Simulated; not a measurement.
# How long does r²SCAN take for Ca27HO26?

The system is a supercell of composition Ca27HO26. A run at the r²SCAN level (54 atoms, 2×2×2 k mesh) needed 7.6 min, on 4 threads of an Intel Xeon at 2.5 GHz (Skylake/Cascade Lake). Every run below took under ten minutes.

Starting cell: 54 atoms, edges of 10.210 Å, angles of 60°, 13.94 Å³ per atom. Relaxation of the atoms, run with an electronic-structure code. Further output: populations and field gradients. Settings: plane waves to 420 eV with PAW; a 2×2×2 k mesh; spin-polarised. PBE took 8.2 min on 4 threads of an Intel Xeon at 2.5 GHz (Skylake/Cascade Lake). Result: no gap.

Cell: 54 atoms, edges of 10.210 Å, angles of 60°, 13.94 Å³ per atom. Its atoms' positions may differ from those above. Single point with forces, stress, populations and field gradients, computed with an electronic-structure code. Settings: plane waves to 500 eV with PAW; a 2×2×2 k mesh; spin-polarised. r²SCAN took 7.6 min on 4 threads of an Intel Xeon at 2.5 GHz (Skylake/Cascade Lake). Result: no gap, pressure −1.1 GPa, largest force 0.046 eV/Å.

The r²SCAN run was launched with `dft run input.yaml --threads 4 --pin off --max-ram 10240MiB --backend cpu --events-out ev --progress --plain --runs-dir out`.

Times are wall-clock times, each measured once on a host shared with other jobs, which makes it rough. The program was a development build of December 2026, and later builds may differ in speed. With spin, its times can include a search for a lower state. Some runs may not have reached the lowest state. Results belong to these settings; their convergence is not shown here.
